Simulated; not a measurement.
# How long does r²SCAN take for Zr16N15?

The system is a supercell of composition Zr16N15. A run at the r²SCAN level (31 atoms, 2×2×2 k mesh) needed 9.3 s, on 8 threads of an Intel Xeon Platinum 8259CL (Cascade Lake). Every run below took under a minute.

Cell: 31 atoms, edges of 7.959 Å, angles of 109.5°, 12.52 Å³ per atom. Single points with forces, run with an electronic-structure code. Settings: no spin polarisation. Each run used 8 threads of an Intel Xeon Platinum 8259CL (Cascade Lake).
- LDA (plane waves to 420 eV with PAW (an earlier set); 2×2×2 mesh): 4.4 s; no gap, largest force 0.270 eV/Å
- PBE (plane waves to 420 eV with PAW (an earlier set); 4×4×4 mesh): 32 s; no gap, largest force 0.392 eV/Å
- r²SCAN (plane waves to 500 eV with PAW (an earlier set); 2×2×2 mesh): 9.3 s; no gap, largest force 0.155 eV/Å

No ratio to PBE is drawn for r²SCAN, since the runs differ in settings.

The r²SCAN run was launched with `dft run input.yaml --threads 8 --pin off --max-ram 18841MiB --backend cpu --events-out ev --progress --plain --runs-dir out`.

Each time is the wall time of a single run on a host shared with other jobs, which makes it rough. The program was a development build of December 2026, and later builds may differ in speed. The 2×2×2 mesh is coarse, and a denser one would cost more. Results belong to these settings; their convergence is not shown here.
